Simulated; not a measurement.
# Ga2AlH: results and run times by method

Ga2AlH has 4 atoms, and is taken here as neutral and with spin multiplicity 3, which need not be its ground state. A run at the CCSDT(Q)/cc-pVDZ level (77 basis functions) finished in 95 s, on 1 thread of an Arm Neoverse V2.

Neighbour distances: Ga–Ga 3.02 Å, Ga–Al 2.55 Å, Al–H 1.85 Å. Single points, computed with an electronic-structure code.

| Method | Basis | Energy (hartree) | Correlation energy (hartree) | Wall time | Hardware | Notes |
| --- | --- | --- | --- | --- | --- | --- |
| PBE | cc-pVDZ (77 functions) | −4091.92337 | – | 9.5 s | 1 thread, Arm Neoverse V2 | unrestricted |
| revPBE | cc-pVDZ (77 functions) | −4092.31179 | – | 9.5 s | 1 thread, Arm Neoverse V2 | unrestricted |
| B97M-V | cc-pVDZ (77 functions) | −4091.83141 | – | 36 s | 1 thread, Arm Neoverse V2 | unrestricted |
| r²SCAN | cc-pVDZ (77 functions) | −4092.57754 | – | 23 s | 1 thread, Arm Neoverse V2 | unrestricted |
| HF | cc-pVDZ (77 functions) | −4088.88548 | – | 9.0 s | 1 thread, Arm Neoverse V2 | unrestricted |
| B3LYP | cc-pVDZ (77 functions) | −4092.75562 | – | 13 s | 1 thread, Arm Neoverse V2 | unrestricted |
| PBE0 | cc-pVDZ (77 functions) | −4092.01670 | – | 8.0 s | 1 thread, Arm Neoverse V2 | unrestricted |
| ωB97M-V | cc-pVDZ (77 functions) | −4092.40537 | – | 40 s | 1 thread, Arm Neoverse V2 | unrestricted |
| B2PLYP | cc-pVDZ (77 functions) | −4091.67449 | – | 9.5 s | 1 thread, Arm Neoverse V2 | 33 frozen orbitals; unrestricted |
| MP2 | cc-pVDZ (77 functions) | −4089.04023 | −0.15475 | 12 s | 1 thread, Arm Neoverse V2 | 33 frozen orbitals; unrestricted |
| RPA@PBE | cc-pVDZ (77 functions) | −4089.16595 | −0.32617 | 15 s | 1 thread, Arm Neoverse V2 | 33 frozen orbitals; unrestricted |
| SC-NEVPT2(10,10) | cc-pVDZ (77 functions) | −4089.04852 | – | 61 s | 1 thread, Arm Neoverse V2 | frozen core; restricted open-shell |
| CCSD(T) | cc-pVDZ (77 functions) | −4089.08900 | −0.20352 | 45 s | 1 thread, Arm Neoverse V2 | 33 frozen orbitals; unrestricted |
| CCSD(T) | cc-pVTZ (134 functions) | −4089.26455 | −0.23949 | 14 s | 1 × NVIDIA H100 + 2 threads, AMD EPYC 7R13 (Zen 3) | 33 frozen orbitals; restricted open-shell; also forces |
| CCSDT(Q) | cc-pVDZ (77 functions) | −4089.09198 | −0.20650 | 95 s | 1 thread, Arm Neoverse V2 | 33 frozen orbitals; unrestricted |

No ratio to PBE/cc-pVDZ is drawn for the higher levels, because of different hardware or settings or searches for a lower state. CCSDT(Q)/cc-pVDZ lies 2.98 millihartree below CCSD(T)/cc-pVDZ.

The CCSDT(Q)/cc-pVDZ run was launched with `dft run in.yaml --threads 1 --pin off --events-out ev --progress --plain --max-ram 2393MiB`.

Each time is the wall time of a single run on a host shared with other jobs, which makes it rough. Other jobs may have used the GPU too. The program was a development build of December 2026, and later builds may differ in speed. Unless noted, its times include a search for a lower state from other starts. The results hold for the settings shown, and need not be converged.
